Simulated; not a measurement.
# How long does CCSD(T) take for AlSiH3O?

AlSiH3O has 6 atoms, and is taken here as neutral and with spin multiplicity 1. A run at the CCSD(T)/def2-TZVPP level (157 basis functions) finished in 14 s, on 2 threads of an Arm Neoverse V2. Every run below took under a minute.

Neighbour distances: Si–O 1.63 Å, Al–O 1.69 Å, Si–H 1.55 Å, Al–H 1.58 Å. Single points, run with an electronic-structure code. Settings: def2-TZVPP (157 functions). Hardware for each run: 2 threads of an Arm Neoverse V2.

| Method | Energy (hartree) | Correlation energy (hartree) | HOMO–LUMO gap (eV) | Wall time | Notes |
| --- | --- | --- | --- | --- | --- |
| PBE-D4 | −608.65514 | – | – | 1.5 s |  |
| r²SCAN-D4 | −608.92999 | – | – | 3.2 s |  |
| B3LYP-D4 | −609.08444 | – | – | 2.0 s |  |
| PBE0-D4 | −608.70423 | – | 4.22 | 1.8 s |  |
| ωB97M-V | −608.96788 | – | – | 6.5 s |  |
| CCSD(T) | −608.01613 | −0.46316 | – | 14 s | 11 frozen orbitals |

At the same numerical settings on the same kind of machine, r²SCAN-D4 took about 2.1 times as long as PBE-D4, ωB97M-V about 4.3 times and CCSD(T) about 9.3 times.

The CCSD(T) run was launched with `dft run in.yaml --threads 2 --pin off --events-out ev --progress --plain --max-ram 4352MiB`.

Each time is the wall time of a single run on a host shared with other jobs, which makes it rough. The program was a development build of December 2026, and later builds may differ in speed. Unless noted, its times include a search for a lower state from other starts. The results hold for the settings shown, and need not be converged.
